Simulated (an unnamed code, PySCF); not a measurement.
# The cost of calculations on C5H6ClF

C5H6ClF (SMILES C=C(F)C(Cl)=CC) has 13 atoms, and is taken here as neutral and with spin multiplicity 1. An NMR calculation at the PBE0/pcSseg-1 level (156 basis functions) needed 19 s in PySCF, on 1 thread of an Arm Neoverse V1.

Neighbour distances: C–Cl 1.74 Å, C–F 1.35 Å, C–C 1.33 to 1.49 Å, C–H 1.07 to 1.09 Å. NMR calculations, computed with PySCF 2.14.0 (with in-house routines). Settings: density fitting. Hardware for each run: 1 thread of an Arm Neoverse V1.

| Method | Basis | Mean C shielding (ppm) | Mean H shielding (ppm) | HOMO–LUMO gap (eV) | Wall time | Notes |
| --- | --- | --- | --- | --- | --- | --- |
| PW91 | pcSseg-0 (79 functions) | 74.2 | 29.31 | 3.79 | 9.7 s |  |
| PBE0 | pcSseg-1 (156 functions) | 74.1 | 27.81 | 5.62 | 19 s | also field gradients |

No cost ratio is given, since the runs differ in settings.

Another geometry was used too. Neighbour distances: C–Cl 1.74 Å, C–F 1.36 Å, C–C 1.33 to 1.49 Å, C–H 1.07 to 1.09 Å. Single point, computed with the unnamed code. Settings: def2-SVP (132 functions); no search from other starts. r²SCAN-D4 result: energy −753.58775 hartree.

The r²SCAN-D4/def2-SVP run was launched with `dft run input.yaml --threads 4 --pin off --max-ram 7830MiB --events-out events.jsonl --progress --plain --runs-dir runs`.

Each time is the wall time of a single run on a shared host, where other jobs can slow it. The unnamed code was a development build of December 2026. The results hold for the settings shown, and need not be converged.
